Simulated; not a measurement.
# How long does CCSD(T) take for C4H12Ga2O?

C4H12Ga2O (SMILES [CH3][Ga]([CH3])[O][Ga]([CH3])[CH3]) has 19 atoms, and is taken here as neutral and with spin multiplicity 1. A run at the CCSD(T)/def2-TZVPP level (419 basis functions) needed 27 s, on one NVIDIA H100 GPU and 5 threads of an AMD EPYC 7R13 (Zen 3).

Neighbour distances: Ga–O 1.79 Å, Ga–C 1.96 to 1.97 Å, C–H 1.09 Å. Single points, run with an electronic-structure code. Each one ran with one NVIDIA H100 GPU and 5 threads of an AMD EPYC 7R13 (Zen 3).

| Method | Basis | Energy (hartree) | Correlation energy (hartree) | HOMO–LUMO gap (eV) | Dipole (D) | Wall time | Notes |
| --- | --- | --- | --- | --- | --- | --- | --- |
| LDA | def2-TZVPP (419 functions) | −4076.63273 | – | 4.50 | – | 7.0 s |  |
| revPBE-D4 | def2-TZVPP (419 functions) | −4084.43999 | – | 4.66 | – | 5.0 s |  |
| B97M-V | def2-TZVPP (419 functions) | −4084.00170 | – | 5.06 | – | 7.0 s |  |
| r²SCAN-D4 | def2-TZVPP (419 functions) | −4084.60722 | – | 5.15 | 1.00 | 7.0 s | also forces |
| HSE06-D4 | def2-TZVPP (419 functions) | −4083.96786 | – | 5.99 | – | 12 s |  |
| LC-ωPBE | def2-TZVPP (419 functions) | −4084.12226 | – | 11.50 | – | 7.0 s |  |
| PBE0-D4 | def2-TZVPP (419 functions) | −4083.98355 | – | 6.75 | – | 7.0 s |  |
| PBE-QIDH | def2-TZVPP (419 functions) | −4083.27294 | – | – | – | 7.5 s | 23 frozen orbitals |
| MP2 | def2-QZVPP (823 functions) | −4082.06124 | −1.97788 | – | – | 21 s | 23 frozen orbitals |
| RPA@PBE | def2-TZVPP (419 functions) | −4082.16280 | −2.28073 | – | – | 27 s | 23 frozen orbitals |
| CCSD(T) | def2-TZVPP (419 functions) | −4081.51099 | −1.51928 | – | – | 27 s | 23 frozen orbitals |

No ratio to LDA/def2-TZVPP is drawn for the higher levels, because of different settings or a GPU on a shared host. A busy host probably lengthened several of these runs.

The CCSD(T)/def2-TZVPP run was launched with `dft run in.yaml --threads 5 --pin off --events-out ev --progress --plain --max-ram 66560MiB --backend cuda --devices 0, --max-vram 37GiB`.

Times are wall-clock times, each measured once on a shared host, where other jobs can slow it. Other jobs may have used the GPU too. The times of the program are those of a development build of December 2026. Unless noted, its times include a search for a lower state from other starts. Results belong to these settings; their convergence is not shown here.
